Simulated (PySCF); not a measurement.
# The cost of calculations on MgNH2Cl

The system is MgNH2Cl in a periodic box. A run at the G₀W₀@PBE0 level (5 atoms, 1×1×1 k mesh) needed 28 s in PySCF, on 2 threads of an Arm Neoverse V1, building on an earlier run. Every run below took under a minute.

Cell: 5 atoms, edges of 13.000, 13.000 and 12.000 Å, angles of 90°. Single points, run with PySCF 2.14.0. Settings: Gaussian basis pob-tzvp-rev2 (all-electron); a 1×1×1 k mesh; no spin polarisation; integrals read from an earlier run. Each one ran with 2 threads of an Arm Neoverse V1.

| Method | Gap (eV) | Correlation energy (eV/atom) | Wall time | Notes |
| --- | --- | --- | --- | --- |
| RPA@PBE | – | −3.084 | 24 s | 7 frozen bands; time includes a second solve with a finite-size correction |
| G₀W₀@PBE0 | 11.69 | – | 28 s | 7 frozen bands |

No ratio is drawn from the two times, because of a start from an earlier run. The 11.69 eV of G₀W₀@PBE0 is a quasiparticle gap; its starting point has 7.34 eV.

The G₀W₀@PBE0 run was launched with `OMP_NUM_THREADS=2 python -u run.py > log`.

Times are wall-clock times, each measured once on a host shared with other jobs, which makes it rough. Gaps lie between the cell's highest filled and lowest empty level on the k mesh. Results belong to these settings; their convergence is not shown here.
